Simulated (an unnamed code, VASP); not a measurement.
# The cost of calculations on Sc3Cu2

The system is a crystal of composition Sc3Cu2. A relaxation of cell and atoms at the r²SCAN level (5 atoms, 12×12×6 k mesh) took 5.2 min in the unnamed code, on 1 thread of an Intel Xeon at 2.5 GHz (Skylake/Cascade Lake).

Starting cell: 5 atoms, space group P-3m1, edges of 4.484, 4.484 and 5.600 Å, angles of 90°, 90° and 120°, 19.51 Å³ per atom. Relaxation of cell and atoms, run with the unnamed code. Settings: plane waves to 500 eV with PAW; a 12×12×6 k mesh; no spin polarisation. r²SCAN took 5.2 min on 1 thread of an Intel Xeon at 2.5 GHz (Skylake/Cascade Lake). Result: relaxed volume 19.49 Å³/atom, no gap.

Starting cell: 5 atoms, space group P-3m1, edges of 4.523, 4.523 and 5.609 Å, angles of 90°, 90° and 120°, 19.87 Å³ per atom. Relaxation of cell and atoms, computed with VASP 6.6.1. Settings: plane waves to 600 eV with PAW (Cu, Sc_sv); a 12×12×8 k mesh; no spin polarisation; PBE. Result: relaxed volume 19.99 Å³/atom, no gap.

The r²SCAN run was launched with `dft run input.yaml --threads 1 --pin off --max-ram 2560MiB --backend cpu --events-out ev --progress --plain --runs-dir out`.

Each time is the wall time of a single run on a shared host, where other jobs can slow it. The times of the unnamed code are those of a development build of December 2026. The results hold for the settings shown, and need not be converged.
